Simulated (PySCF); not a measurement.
# C9H7N: results and run times by method

C9H7N (SMILES N#CC=Cc1ccccc1) has 17 atoms, and is taken here as neutral and with spin multiplicity 1. An NMR calculation at the PBE0/pcSseg-1 level (205 basis functions) needed 28 s in PySCF, on 1 thread of an Arm Neoverse V1. Every run below took under a minute.

Neighbour distances: C–N 1.16 Å, C–C 1.35 to 1.46 Å, C–H 1.09 Å. NMR calculations, run with PySCF 2.14.0 (with in-house routines). Settings: pcSseg-1 (205 functions); density fitting. Each run used 1 thread of an Arm Neoverse V1.

| Method | Mean C shielding (ppm) | Mean H shielding (ppm) | HOMO–LUMO gap (eV) | Wall time | Notes |
| --- | --- | --- | --- | --- | --- |
| PBE0 | 50.3 | 23.62 | 4.90 | 28 s | continuum solvent, water |
| ωB97X-D | 50.9 | 24.08 | 8.22 | 37 s |  |

No ratio is drawn from the two times, since the runs differ in settings.

Each time is the wall time of a single run on a host shared with other jobs, which makes it rough. The results hold for the settings shown, and need not be converged.
